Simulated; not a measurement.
# How long does r²SCAN take for Ba3SnO?

The system is a crystal of composition Ba3SnO. A relaxation of cell and atoms at the r²SCAN level (5 atoms, 8×8×8 k mesh) needed 84 s, on 1 thread of an Intel Xeon Platinum 8488C (Sapphire Rapids). Every run below took under five minutes.

Starting cell: 5 atoms, space group Pm-3m, edges of 5.502 Å, angles of 90°, 33.31 Å³ per atom. Relaxations of cell and atoms, computed with an electronic-structure code. Settings: an 8×8×8 k mesh; no spin polarisation.

| Method | Basis | Relaxed volume (Å³/atom) | Gap (eV) | Wall time | Hardware |
| --- | --- | --- | --- | --- | --- |
| PBE-D3(BJ) | PAW, 420 eV | 32.01 | none | 57 s | 1 thread, Arm Neoverse V1 |
| r²SCAN | PAW, 500 eV | 32.73 | none | 84 s | 1 thread, Intel Xeon Platinum 8488C (Sapphire Rapids) |

No cost ratio is given, since the runs differ in hardware and settings.

The r²SCAN run was launched with `dft run input.yaml --threads 1 --pin off --max-ram 2560MiB --backend cpu --events-out ev --progress --plain --runs-dir out`.

Times are wall-clock times, each measured once on a host shared with other jobs, which makes it rough. The program was a development build of December 2026, and later builds may differ in speed. Results belong to these settings; their convergence is not shown here.
